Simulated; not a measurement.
The cost of calculations on Si3H5O

Si3H5O (SMILES [SiH]O[SiH2][SiH2]) has 9 atoms, and is taken here as neutral and with spin multiplicity 2. A run at the r²SCAN-D4/def2-SVP level (93 basis functions) needed 1.9 s, on 2 threads of an Intel Xeon 6975P-C (Granite Rapids). Every run below took under ten seconds.

Neighbour distances: Si–Si 2.27 Å, Si–O 1.62 to 1.63 Å, Si–H 1.47 to 1.50 Å. Single points, computed with an electronic-structure code. Settings: unrestricted. Hardware for each run: 2 threads of an Intel Xeon 6975P-C (Granite Rapids).

Method     Basis                    Energy (hartree)  Wall time  Notes
r²SCAN-D4  def2-SVP (93 functions)  −946.21191        1.9 s      no search from other starts
HF         STO-3G (37 functions)    −933.49968        0.28 s

No cost ratio is given, since the runs differ in settings.

The r²SCAN-D4/def2-SVP run was launched with:
    dft run input.yaml --threads 2 --pin off --max-ram 4350MiB --events-out events.jsonl --progress --plain --runs-dir runs

Each time is the wall time of a single run on a host shared with other jobs, which makes it rough. The times of the program are those of a development build of December 2026. Unless noted, its times include a search for a lower state from other starts. Results belong to these settings; their convergence is not shown here.
